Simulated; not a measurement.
# C2H6BeO: results and run times by method

C2H6BeO (SMILES [BeH][O]CC) has 10 atoms, and is taken here as neutral and with spin multiplicity 1. A run at the CCSD(T)/def2-TZVP level (148 basis functions) needed 47 s, on 1 thread of an Arm Neoverse V1. Every run below took under a minute.

Neighbour distances include: C–O 1.37 Å, C–C 1.53 Å, Be–O 1.37 Å, C–H 1.09 to 1.10 Å. Single points, run with an electronic-structure code. Each run used 1 thread of an Arm Neoverse V1.

| Method | Basis | Energy (hartree) | Wall time | Notes |
| --- | --- | --- | --- | --- |
| r²SCAN-D4 | def2-SVP (81 functions) | −169.59441 | 2.7 s | no search from other starts |
| HF | STO-3G (26 functions) | −166.66052 | 0.24 s |  |

No ratio is drawn from the two times, since the runs differ in settings.

Another geometry was used too. Neighbour distances include: C–O 1.39 Å, C–C 1.53 Å, Be–O 1.38 Å, C–H 1.10 Å. Single point, computed with an electronic-structure code. Settings: def2-TZVP (148 functions). CCSD(T) (3 frozen orbitals) took 47 s on 1 thread of an Arm Neoverse V1. Result: energy −169.54540 hartree, correlation energy −0.70894 hartree.

The CCSD(T)/def2-TZVP run was launched with `dft run input.yaml --threads 1 --pin off --max-ram 2610MiB --events-out events.jsonl --progress --plain --runs-dir runs`.

Each time is the wall time of a single run on a host shared with other jobs, which makes it rough. The program was a development build of December 2026, and later builds may differ in speed. Unless noted, its times include a search for a lower state from other starts. Results belong to these settings; their convergence is not shown here.
